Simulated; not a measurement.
# The cost of calculations on C2H9GaSSi

C2H9GaSSi has 14 atoms, and is taken here as neutral and with spin multiplicity 1. A run at the CCSD(T)/def2-SVP level (141 basis functions) needed 23 s, on 2 threads of an Intel Xeon Platinum 8375C (Ice Lake).

Neighbour distances include: Ga–S 2.75 Å, Ga–Si 2.42 Å, Ga–C 1.98 to 1.99 Å, C–S 1.87 Å. Single points, run with an electronic-structure code. Hardware for each run: 2 threads of an Intel Xeon Platinum 8375C (Ice Lake).
- MP2 (def2-TZVPP, 320 functions; 21 frozen orbitals): 15 s; energy −2691.63028 hartree, correlation energy −0.89883 hartree
- CCSD(T) (def2-SVP, 141 functions; 21 frozen orbitals): 23 s; energy −2690.98577 hartree, correlation energy −0.83136 hartree

No ratio is drawn from the two times, since the runs differ in settings.

Another geometry was used too. Neighbour distances include: Ga–S 2.62 Å, Ga–Si 2.41 Å, Ga–C 2.05 to 2.06 Å, C–S 1.87 Å. Single point, run with an electronic-structure code. Settings: def2-SVP (141 functions); no search from other starts. r²SCAN-D4 took 2.8 s on 2 threads of an Intel Xeon Platinum 8375C (Ice Lake). Result: energy −2693.52458 hartree, HOMO–LUMO gap 4.60 eV.

The CCSD(T)/def2-SVP run was launched with `dft run input.yaml --threads 2 --pin off --max-ram 5220MiB --events-out events.jsonl --progress --plain --runs-dir runs`.

Times are wall-clock times, each measured once on a shared host, where other jobs can slow it. The times of the program are those of a development build of December 2026. Unless noted, its times include a search for a lower state from other starts. Results belong to these settings; their convergence is not shown here.
